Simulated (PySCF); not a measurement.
# What BP86 and PBE0 cost for C7H5F3

C7H5F3 (SMILES Fc1ccc(C(F)F)cc1) has 15 atoms, and is taken here as neutral and with spin multiplicity 1. An NMR calculation at the PBE0/def2-SVPD level (249 basis functions) took 48 s in PySCF, on 1 thread of an Arm Neoverse V2.

Neighbour distances: C–F 1.34 to 1.36 Å, C–C 1.38 to 1.50 Å, C–H 1.08 to 1.10 Å. NMR calculations with field gradients, computed with PySCF 2.14.0 (with in-house routines). Settings: def2-SVPD (249 functions); density fitting. Hardware for each run: 1 thread of an Arm Neoverse V2.
- BP86 (also a triplet excitation): 55 s; mean C shielding 65.7 ppm, mean H shielding 24.46 ppm, HOMO–LUMO gap 4.76 eV
- PBE0 (also fields on a grid): 48 s; mean C shielding 67.3 ppm, mean H shielding 24.42 ppm, HOMO–LUMO gap 6.74 eV

No ratio is drawn from the two times, since the runs differ in settings.

Times are wall-clock times, each measured once on a shared host, where other jobs can slow it. Results belong to these settings; their convergence is not shown here.
